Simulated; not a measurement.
C5H17AlOSi: results and run times by method

C5H17AlOSi has 25 atoms, and is taken here as neutral and with spin multiplicity 1. A run at the CCSD(T)/def2-TZVPP level (508 basis functions) finished in 52 s, on one NVIDIA H100 GPU and 4 threads of an AMD EPYC 7R13 (Zen 3).

Neighbour distances include: Al–Si 2.81 Å, Si–O 1.97 Å, Al–O 1.82 Å, Si–C 1.87 to 1.90 Å. The geometry comes from a search for a transition state. Single points, run with an electronic-structure code.

Method     Basis                       Energy (hartree)  Correlation energy (hartree)  HOMO–LUMO gap (eV)  Wall time  Hardware                                            Notes
LDA        def2-TZVPP (508 functions)  −803.44137        –                             –                   2.2 s      1 × NVIDIA H100 + 4 threads, AMD EPYC 7R13 (Zen 3)
PBE-D4     def2-TZVPP (508 functions)  −807.48305        –                             –                   2.2 s      1 × NVIDIA H100 + 4 threads, AMD EPYC 7R13 (Zen 3)
B97M-V     def2-TZVPP (508 functions)  −807.99394        –                             –                   3.1 s      1 × NVIDIA H100 + 4 threads, AMD EPYC 7R13 (Zen 3)
r²SCAN-D4  def2-TZVPP (508 functions)  −807.92523        –                             –                   2.7 s      1 × NVIDIA H100 + 4 threads, AMD EPYC 7R13 (Zen 3)
HF         STO-3G (65 functions)       −795.49191        –                             –                   0.40 s     4 threads, AMD EPYC 7R13 (Zen 3)
B3LYP-D4   def2-TZVPP (508 functions)  −808.22816        –                             –                   2.3 s      1 × NVIDIA H100 + 4 threads, AMD EPYC 7R13 (Zen 3)
PBE0-D4    def2-TZVPP (508 functions)  −807.57977        –                             7.16                2.2 s      1 × NVIDIA H100 + 4 threads, AMD EPYC 7R13 (Zen 3)
ωB97M-V    def2-TZVPP (508 functions)  −807.93972        –                             –                   3.7 s      1 × NVIDIA H100 + 4 threads, AMD EPYC 7R13 (Zen 3)
PBE-QIDH   def2-TZVPP (508 functions)  −807.35918        –                             –                   5.0 s      1 × NVIDIA H100 + 4 threads, AMD EPYC 7R13 (Zen 3)  16 frozen orbitals
MP2        def2-QZVPP (992 functions)  −806.65521        −1.46852                      –                   9.5 s      1 × NVIDIA H100 + 4 threads, AMD EPYC 7R13 (Zen 3)  16 frozen orbitals
RPA@PBE    def2-TZVPP (508 functions)  −807.41070        −2.34296                      –                   6.0 s      1 × NVIDIA H100 + 4 threads, AMD EPYC 7R13 (Zen 3)  16 frozen orbitals
CCSD(T)    def2-TZVPP (508 functions)  −806.67967        −1.52269                      –                   52 s       1 × NVIDIA H100 + 4 threads, AMD EPYC 7R13 (Zen 3)  16 frozen orbitals

No ratio to PBE-D4/def2-TZVPP is drawn for the higher levels, because of different settings or a GPU on a shared host.

The CCSD(T)/def2-TZVPP run was launched with:
    dft run in.yaml --threads 4 --pin off --events-out ev --progress --plain --max-ram 66560MiB --backend cuda --devices 0, --max-vram 37GiB

Each time is the wall time of a single run on a host shared with other jobs, which makes it rough. Other jobs may have used the GPU too. The times of the program are those of a development build of December 2026. Unless noted, its times include a search for a lower state from other starts. The results hold for the settings shown, and need not be converged.
